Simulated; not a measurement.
# TiSi6: results and run times by method

TiSi6 has 7 atoms, and is taken here with a charge of +1 and with spin multiplicity 2. A run at the CCSD(T)/def2-SVP level (139 basis functions) took 88 s, on 4 threads of an Arm Neoverse V2, building on an earlier run. Every run below took under five minutes.

Neighbour distances: Ti–Si 2.56 to 3.20 Å, Si–Si 2.29 to 2.66 Å. Single points, run with an electronic-structure code. Settings: unrestricted; no search from other starts. Each one ran with 4 threads of an Arm Neoverse V2.

| Method | Basis | Energy (hartree) | Correlation energy (hartree) | Wall time | Notes |
| --- | --- | --- | --- | --- | --- |
| PBE-D4 | def2-TZVP (267 functions) | −2585.12570 | – | 25 s | started from an earlier run; also forces |
| revPBE-D4 | def2-TZVP (267 functions) | −2585.78551 | – | 24 s | started from an earlier run |
| r²SCAN-D4 | def2-TZVP (267 functions) | −2585.99208 | – | 68 s | started from an earlier run |
| HF | STO-3G (72 functions) | −2553.06895 | – | 1.5 s |  |
| LC-ωPBE | def2-TZVP (267 functions) | −2585.31047 | – | 49 s | started from an earlier run |
| PBE0-D4 | def2-TZVP (267 functions) | −2585.25853 | – | 96 s | started from an earlier run |
| PBE-QIDH | def2-TZVP (267 functions) | −2584.55578 | – | 1.9 min | 35 frozen orbitals; started from an earlier run |
| MP2 | def2-TZVP (267 functions) | −2582.61837 | −0.92115 | 43 s | 35 frozen orbitals; started from an earlier run |
| CCSD(T) | def2-SVP (139 functions) | −2581.85641 | −0.87162 | 88 s | 35 frozen orbitals; started from an earlier run |

No ratio to PBE-D4/def2-TZVP is drawn for the higher levels, since the runs differ in settings. ⟨S²⟩ of the unrestricted determinant reaches 2.33, against 0.75 for a pure spin state. The T1 diagnostic reaches 0.075, so coupled cluster is less dependable here than usual.

The CCSD(T)/def2-SVP run was launched with `dft run in.yaml --threads 4 --pin off --events-out ev --progress --plain --max-ram 4787MiB`.

Each time is the wall time of a single run on a shared host, where other jobs can slow it. The times of the program are those of a development build of December 2026. Results belong to these settings; their convergence is not shown here.
